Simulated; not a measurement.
# What PBEsol and HSE06 cost for Be31S31

The system is a supercell of composition Be31S31. A run at the HSE06 level (62 atoms, 1×1×1 shifted k mesh) finished in 53 s, on 8 threads of an Intel Xeon 6975P-C (Granite Rapids).

Cell: 62 atoms, edges of 9.676 Å, angles of 90°, 14.61 Å³ per atom. Single point with forces, populations, fields on a grid and analysis of states, run with an electronic-structure code. Settings: plane waves to 420 eV with PAW; a 1×1×1 shifted k mesh; no spin polarisation; symmetry off. HSE06 took 53 s on 8 threads of an Intel Xeon 6975P-C (Granite Rapids). Result: largest force 0.210 eV/Å.

At one k point in this cell, the results of HSE06 may be off.

Starting cell: 62 atoms, edges of 9.676 Å, angles of 90°, 14.61 Å³ per atom. Its atoms' positions may differ from those above. Relaxation of the atoms, run with an electronic-structure code. Further output: populations and fields on a grid. Settings: plane waves to 420 eV with PAW; a 1×1×1 shifted k mesh; no spin polarisation; symmetry off. PBEsol took 21 s on 8 threads of an Intel Xeon 6975P-C (Granite Rapids). Result: gap 2.17 eV.

The HSE06 run was launched with `dft run in.yaml --threads 8 --pin off --max-ram 13300MiB --runs-dir r --events-out ev --progress --plain`.

Each time is the wall time of a single run on a shared host, where other jobs can slow it. The program was a development build of December 2026, and later builds may differ in speed. Gaps lie between the cell's highest filled and lowest empty level on the k mesh. Results belong to these settings; their convergence is not shown here.
